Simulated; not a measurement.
How long does r²SCAN take for LiY3WO8?

The system is a crystal of composition LiY3WO8. A run at the r²SCAN level (13 atoms, 4×4×4 k mesh) took 75 s, on 1 thread of an Arm Neoverse V2.

Cell: 13 atoms, space group C222, edges of 6.292, 6.292 and 6.152 Å, angles of 90°, 90° and 125.5°, 15.25 Å³ per atom. Single points with forces, stress, populations and field gradients, run with an electronic-structure code. Settings: a 4×4×4 k mesh; no spin polarisation. Hardware for each run: 1 thread of an Arm Neoverse V2.

Method  Basis        Gap (eV)  Pressure (GPa)  Largest force (eV/Å)  Wall time
PBE     PAW, 420 eV  2.34      −2.9            0.498                 35 s
r²SCAN  PAW, 500 eV  2.64      −5.8            0.829                 75 s

No cost ratio is given, since the runs differ in settings.

The r²SCAN run was launched with:
    dft run input.yaml --threads 1 --pin off --max-ram 2560MiB --backend cpu --events-out ev --progress --plain --runs-dir out

Each time is the wall time of a single run on a shared host, where other jobs can slow it. The times of the program are those of a development build of December 2026. Gaps are read on the k mesh, which can miss the band edges. The results hold for the settings shown, and need not be converged.
